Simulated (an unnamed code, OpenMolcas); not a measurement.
# How long does r²SCAN50 take for CHFO?

CHFO (SMILES [O-][CH]F) has 4 atoms, and is taken here with a charge of −1 and with spin multiplicity 2. A run at the r²SCAN50/cc-pVTZ level (104 basis functions) needed 29 s in OpenMolcas, on 1 thread of an Arm Neoverse V1.

Neighbour distances: C–F 1.53 Å, C–O 1.26 Å, C–H 1.12 Å. Single points, computed with the unnamed code. Settings: unrestricted. Each one ran with 1 thread of an Arm Neoverse V2.

| Method | Basis | Energy (hartree) | Notes |
| --- | --- | --- | --- |
| r²SCAN-D4 | def2-SVPD (74 functions) | −213.50099 | no search from other starts |
| HF | STO-3G (16 functions) | −209.60599 |  |

Another geometry was used too. Neighbour distances: C–F 1.34 Å, C–O 1.17 Å, C–H 1.10 Å. Single point with forces, computed with OpenMolcas 26.06. Settings: cc-pVTZ (104 functions); unrestricted. r²SCAN50 took 29 s on 1 thread of an Arm Neoverse V1. Result: energy −213.62352 hartree.

The highest filled level lies above zero in at least one run, where the extra charge is then held only by the finite basis.

The r²SCAN50/cc-pVTZ run was launched with `pymolcas job.inp > job.log`.

Each time is the wall time of a single run on a host shared with other jobs, which makes it rough. The unnamed code was a development build of December 2026. The results hold for the settings shown, and need not be converged.
